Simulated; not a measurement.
C3H2SZn at 2 levels of theory: results, times and hardware

C3H2SZn has 7 atoms, and is taken here as neutral and with spin multiplicity 1. A run at the r²SCAN-D4/def2-SVP level (101 basis functions) finished in 3.3 s, on 2 threads of an Intel Xeon at 2.5 GHz (Skylake/Cascade Lake). Every run below took under ten seconds.

Neighbour distances: Zn–C 2.29 Å, C–S 1.61 Å, C–C 1.28 to 1.31 Å, C–H 1.08 Å. Single points, computed with an electronic-structure code. Each run used 2 threads of an Intel Xeon at 2.5 GHz (Skylake/Cascade Lake).

Method     Basis                     Energy (hartree)  HOMO–LUMO gap (eV)  Wall time  Notes
r²SCAN-D4  def2-SVP (101 functions)  −2292.42241       1.19                3.3 s      no search from other starts
HF         STO-3G (44 functions)     −2263.58051       –                   4.2 s

No ratio is drawn from the two times, since the runs differ in settings.

The r²SCAN-D4/def2-SVP run was launched with:
    dft run input.yaml --threads 2 --pin off --max-ram 4350MiB --events-out events.jsonl --progress --plain --runs-dir runs

Times are wall-clock times, each measured once on a host shared with other jobs, which makes it rough. The times of the program are those of a development build of December 2026. Unless noted, its times include a search for a lower state from other starts. The results hold for the settings shown, and need not be converged.
